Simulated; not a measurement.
# What r²SCAN and CCSD(T) cost for C6H4O2S

C6H4O2S (SMILES O=Cc1ccsc1C=O) has 13 atoms, and is taken here as neutral and with spin multiplicity 1. A run at the CCSD(T)/def2-SVP level (150 basis functions) finished in 98 s, on 2 threads of an Arm Neoverse V2. Every run below took under five minutes.

Neighbour distances: C–S 1.72 to 1.73 Å, C–O 1.21 Å, C–C 1.37 to 1.48 Å, C–H 1.09 to 1.12 Å. Single points, computed with an electronic-structure code. Each run used 2 threads of an Arm Neoverse V2.

| Method | Basis | Energy (hartree) | Correlation energy (hartree) | Wall time | Notes |
| --- | --- | --- | --- | --- | --- |
| MP2 | def2-TZVPP (346 functions) | −778.48200 | −1.56545 | 24 s | 13 frozen orbitals |
| CCSD(T) | def2-SVP (150 functions) | −777.69704 | −1.35701 | 98 s | 13 frozen orbitals |

No ratio is drawn from the two times, since the runs differ in settings.

Another geometry was used too. Neighbour distances: C–S 1.71 to 1.73 Å, C–O 1.20 to 1.21 Å, C–C 1.36 to 1.46 Å, C–H 1.07 to 1.11 Å. Single point, computed with an electronic-structure code. Settings: def2-SVP (150 functions); no search from other starts. r²SCAN-D4 took 4.5 s on 2 threads of an Arm Neoverse V2. Result: energy −779.02179 hartree, HOMO–LUMO gap 2.47 eV.

The CCSD(T)/def2-SVP run was launched with `dft run input.yaml --threads 2 --pin off --max-ram 5220MiB --events-out events.jsonl --progress --plain --runs-dir runs`.

Each time is the wall time of a single run on a host shared with other jobs, which makes it rough. The program was a development build of December 2026, and later builds may differ in speed. Unless noted, its times include a search for a lower state from other starts. The results hold for the settings shown, and need not be converged.
